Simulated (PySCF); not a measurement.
The cost of calculations on C5H6O2S2

C5H6O2S2 (SMILES CS(=O)(=O)c1ccsc1) has 15 atoms, and is taken here as neutral and with spin multiplicity 1. An NMR calculation at the PBE0/pcSseg-2 level (422 basis functions) took 2.4 min in PySCF, on 2 threads of an AMD EPYC 7R43 (Zen 3). Every run below took under five minutes.

Neighbour distances: S–O 1.44 Å, C–S 1.70 to 1.77 Å, C–C 1.36 to 1.42 Å, C–H 1.08 to 1.09 Å. NMR calculations, run with PySCF 2.14.0 (with in-house routines). Settings: pcSseg-2 (422 functions); density fitting. Each one ran with 2 threads of an AMD EPYC 7R43 (Zen 3).

Method   Mean C shielding (ppm)  Mean H shielding (ppm)  HOMO–LUMO gap (eV)  Wall time  Notes
KT3      69.8                    26.53                   4.51                2.5 min
B97-2    64.1                    26.47                   6.11                2.4 min
PBE0     62.2                    26.33                   6.40                2.4 min    also field gradients
ωB97X-D  60.3                    26.43                   9.93                3.2 min

On like hardware and at like settings, ωB97X-D took about 1.3 times as long as KT3. No ratio to KT3 is drawn for PBE0, since the runs differ in settings.

Each time is the wall time of a single run on a host shared with other jobs, which makes it rough. Results belong to these settings; their convergence is not shown here.
